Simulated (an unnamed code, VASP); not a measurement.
# SnTe2 at 4 levels of theory: results, times and hardware

The system is a crystal of composition SnTe2. A run at the HSE06 level (3 atoms, 4×4×4 k mesh) took 2.3 h in VASP, with 1 MPI rank on an Intel Xeon.

Cell: 3 atoms, space group R3m, edges of 6.647 Å, angles of 36.4°, 30.90 Å³ per atom. Single points with forces and stress, computed with VASP 6.6.1.

| Method | Basis | k mesh | Gap (eV) | Pressure (GPa) | Largest force (eV/Å) | Wall time | Hardware | Notes |
| --- | --- | --- | --- | --- | --- | --- | --- | --- |
| PBE | PAW (Sn_d, Te), 500 eV | 6×6×6 | none | 1.7 | 0.251 | 4.4 min | 1 MPI rank, Intel Xeon Platinum 8481C (Sapphire Rapids) | spin-polarised; also populations |
| r²SCAN | PAW (Sn_d, Te), 550 eV | 6×6×6 | none | 0.8 | 0.135 | 11 min | 1 MPI rank, Intel Xeon | no spin polarisation |
| HSE06 | PAW (Sn_d, Te), 400 eV | 4×4×4 | none | −0.3 | 0.141 | 2.3 h | 1 MPI rank, Intel Xeon | spin-polarised; also populations and fields on a grid |

No ratio to PBE is drawn for r²SCAN or HSE06, since the runs differ in hardware and settings. The times of r²SCAN and HSE06 include a first step with PBE, which took 2.9 min and 69 s.

Starting cell: 3 atoms, space group R3m, edges of 6.594 Å, angles of 36.4°, 30.12 Å³ per atom. Relaxation of cell and atoms, run with the unnamed code. Further output: fields on a grid. Settings: plane waves to 500 eV with PAW; a 6×6×6 k mesh; no spin polarisation; r²SCAN+rVV10. Result: relaxed volume 30.92 Å³/atom, no gap.

Each step of the HSE06 run was launched with `mpirun -np 1 vasp_std > vasp.out`.

Each time is the wall time of a single run on a shared host, where other jobs can slow it. The unnamed code was a development build of December 2026. Results belong to these settings; their convergence is not shown here.
